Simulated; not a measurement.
# Timings for C2H5FZn: PBE, CCSD(T) and more

C2H5FZn (SMILES C[CH](F)[ZnH]) has 9 atoms, and is taken here as neutral and with spin multiplicity 1. A run at the CCSD(T)/def2-TZVPP level (227 basis functions) needed 1.9 min, on 4 threads of an AMD EPYC 7R43 (Zen 3).

Neighbour distances include: Zn–C 1.98 Å, C–F 1.41 Å, C–C 1.51 Å, Zn–H 1.54 Å. Single points, computed with an electronic-structure code. Each one ran with 4 threads of an AMD EPYC 7R43 (Zen 3).

| Method | Basis | Energy (hartree) | Correlation energy (hartree) | HOMO–LUMO gap (eV) | Dipole (D) | Wall time | Notes |
| --- | --- | --- | --- | --- | --- | --- | --- |
| PBE-D4 | def2-TZVPP (227 functions) | −1958.03220 | – | 4.46 | 1.60 | 2.2 s | also forces |
| r²SCAN-D4 | def2-TZVPP (227 functions) | −1958.39541 | – | 5.04 | 1.67 | 4.0 s | also forces |
| B3LYP-D4 | def2-TZVPP (227 functions) | −1958.56748 | – | 5.99 | 1.74 | 4.0 s | also forces |
| PBE0-D4 | def2-TZVPP (227 functions) | −1958.05990 | – | 6.44 | – | 2.6 s |  |
| ωB97X-V | def2-TZVPP (227 functions) | −1958.27478 | – | 10.50 | – | 6.0 s |  |
| B2PLYP | def2-TZVPP (227 functions) | −1958.08895 | – | – | – | 4.3 s | 12 frozen orbitals |
| MP2 | def2-QZVPP (421 functions) | −1957.16438 | −1.19763 | – | – | 18 s | 12 frozen orbitals |
| CCSD(T) | def2-TZVPP (227 functions) | −1957.04852 | −1.13105 | – | – | 1.9 min | 12 frozen orbitals |

At the same numerical settings on the same kind of machine, r²SCAN-D4/def2-TZVPP took about 1.8 times as long as PBE-D4/def2-TZVPP, and B3LYP-D4/def2-TZVPP about 1.8 times. No ratio to PBE-D4/def2-TZVPP is drawn for the other higher levels, since the runs differ in settings.

The CCSD(T)/def2-TZVPP run was launched with `dft run in.yaml --threads 4 --pin off --events-out ev --progress --plain --max-ram 10444MiB`.

Each time is the wall time of a single run on a shared host, where other jobs can slow it. The times of the program are those of a development build of December 2026. Unless noted, its times include a search for a lower state from other starts. The results hold for the settings shown, and need not be converged.
